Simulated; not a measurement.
# How long does CCSD(T) take for B2SiN2H8?

B2SiN2H8 has 13 atoms, and is taken here as neutral and with spin multiplicity 1. A run at the CCSD(T)/def2-TZVPP level (278 basis functions) took 3.4 min, on 4 threads of an Arm Neoverse V1. Every run below took under five minutes.

Neighbour distances include: Si–N 1.74 to 1.87 Å, B–Si 1.95 Å, B–N 1.40 to 1.63 Å, Si–H 1.48 Å. Single points, run with an electronic-structure code. Each run used 4 threads of an Arm Neoverse V1.

| Method | Basis | Energy (hartree) | Correlation energy (hartree) | HOMO–LUMO gap (eV) | Dipole (D) | Wall time | Notes |
| --- | --- | --- | --- | --- | --- | --- | --- |
| PBE-D4 | def2-TZVPP (278 functions) | −453.26957 | – | 4.15 | 2.14 | 2.9 s | also forces |
| r²SCAN-D4 | def2-TZVPP (278 functions) | −453.51692 | – | 4.65 | 2.18 | 5.5 s | also forces |
| PBE0-D4 | def2-TZVPP (278 functions) | −453.32188 | – | 6.15 | – | 3.3 s |  |
| ωB97M-V | def2-TZVPP (278 functions) | −453.53992 | – | 10.11 | 2.08 | 13 s | also forces |
| ωB97X-V | def2-TZVPP (278 functions) | −453.54933 | – | 10.51 | – | 9.0 s |  |
| B2PLYP | def2-TZVPP (278 functions) | −453.37511 | – | – | – | 7.0 s | 9 frozen orbitals |
| MP2 | def2-QZVPP (538 functions) | −452.82350 | −0.82099 | – | – | 39 s | 9 frozen orbitals |
| CCSD(T) | def2-TZVPP (278 functions) | −452.83800 | −0.85244 | – | – | 3.4 min | 9 frozen orbitals |

On like hardware and at like settings, r²SCAN-D4/def2-TZVPP took about 1.9 times as long as PBE-D4/def2-TZVPP, and ωB97M-V/def2-TZVPP about 4.5 times. No ratio to PBE-D4/def2-TZVPP is drawn for the other higher levels, since the runs differ in settings.

The CCSD(T)/def2-TZVPP run was launched with `dft run in.yaml --threads 4 --pin off --events-out ev --progress --plain --max-ram 10444MiB`.

Times are wall-clock times, each measured once on a host shared with other jobs, which makes it rough. The program was a development build of December 2026, and later builds may differ in speed. Unless noted, its times include a search for a lower state from other starts. The results hold for the settings shown, and need not be converged.
